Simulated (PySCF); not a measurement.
# The cost of calculations on HfH2

HfH2 has 3 atoms, and is taken here with a charge of +2 and with spin multiplicity 1. A run at the ωB97X level (42 basis functions) finished in 0.60 s in PySCF, on 2 threads of an Arm Neoverse V2, building on an earlier run. Every run below took under ten seconds.

Neighbour distances: Hf–H 1.77 Å. Single points with forces, run with PySCF 2.14.0. Settings: Hf def2-SVP with ECP60, H def2-SVP (42 functions); density fitting; started from an earlier run. Each run used 2 threads of an Arm Neoverse V2.

| Method | Energy (hartree) | HOMO–LUMO gap (eV) | Wall time |
| --- | --- | --- | --- |
| r²SCAN | −48.29486 | 3.75 | 0.70 s |
| ωB97X | −48.29107 | 10.22 | 0.60 s |

No cost ratio is given, because of a start from an earlier run.

The ωB97X run was launched with `OMP_NUM_THREADS=2 python run.py`.

Each time is the wall time of a single run on a host shared with other jobs, which makes it rough. The results hold for the settings shown, and need not be converged.
